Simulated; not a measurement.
How long does RPA@PBE take for Mg2O2?

Mg2O2 has 4 atoms, and is taken here with a charge of −1 and with spin multiplicity 2. A run at the RPA@PBE/def2-TZVPD level (150 basis functions) finished in 3.4 s, on 4 threads of an Arm Neoverse V2, building on an earlier run.

Neighbour distances: Mg–Mg 2.46 Å, Mg–O 1.89 Å. Single points, run with an electronic-structure code. Settings: unrestricted; no search from other starts. Hardware for each run: 4 threads of an Arm Neoverse V2.

Method     Basis                       Energy (hartree)  Correlation energy (hartree)  Wall time  Notes
PBE-D4     def2-TZVPD (150 functions)  −550.37657        –                             1.9 s      started from an earlier run; also forces
revPBE-D4  def2-TZVPD (150 functions)  −550.63940        –                             1.7 s      started from an earlier run
r²SCAN-D4  def2-TZVPD (150 functions)  −550.64758        –                             4.4 s      started from an earlier run
HF         STO-3G (28 functions)       −541.55290        –                             0.15 s
B3LYP-D4   def2-TZVPD (150 functions)  −550.81123        –                             2.8 s      started from an earlier run
PBE0-D4    def2-TZVPD (150 functions)  −550.38699        –                             2.5 s      started from an earlier run
ωB97M-V    def2-TZVPD (150 functions)  −550.69379        –                             8.5 s      started from an earlier run
B2PLYP     def2-TZVPD (150 functions)  −550.54857        –                             3.5 s      4 frozen orbitals; started from an earlier run
MP2        def2-TZVPD (150 functions)  −549.90651        −0.85743                      4.1 s      4 frozen orbitals; started from an earlier run
RPA@PBE    def2-TZVPD (150 functions)  −550.36663        −1.37664                      3.4 s      4 frozen orbitals; started from an earlier run

No ratio to PBE-D4/def2-TZVPD is drawn for the higher levels, since the runs differ in settings. The highest filled level lies above zero in at least one run, where the extra charge is then held only by the finite basis. ⟨S²⟩ of the unrestricted determinant reaches 1.49, against 0.75 for a pure spin state.

The RPA@PBE/def2-TZVPD run was launched with:
    dft run in.yaml --threads 4 --pin off --events-out ev --progress --plain --max-ram 3916MiB

Each time is the wall time of a single run on a shared host, where other jobs can slow it. The times of the program are those of a development build of December 2026. Results belong to these settings; their convergence is not shown here.
